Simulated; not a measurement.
# What HF and r²SCAN cost for CH2NaPSn

CH2NaPSn has 6 atoms, and is taken here as neutral and with spin multiplicity 1. A run at the r²SCAN-D4/def2-SVP level (83 basis functions) finished in 2.0 s, on 2 threads of an Arm Neoverse V2. Every run below took under ten seconds.

Neighbour distances include: Sn–P 2.45 Å, Sn–C 2.13 Å, Na–P 2.79 Å, C–P 1.70 Å. Single points, computed with an electronic-structure code. Hardware for each run: 2 threads of an Arm Neoverse V2.
- r²SCAN-D4 (def2-SVP, 83 functions; no search from other starts; core potential): 2.0 s; energy −756.95386 hartree
- HF (STO-3G, 52 functions): 0.40 s; energy −6498.42958 hartree

No cost ratio is given, since the runs differ in settings.

The r²SCAN-D4/def2-SVP run was launched with `dft run input.yaml --threads 2 --pin off --max-ram 4350MiB --events-out events.jsonl --progress --plain --runs-dir runs`.

Times are wall-clock times, each measured once on a host shared with other jobs, which makes it rough. The program was a development build of December 2026, and later builds may differ in speed. Unless noted, its times include a search for a lower state from other starts. The results hold for the settings shown, and need not be converged.
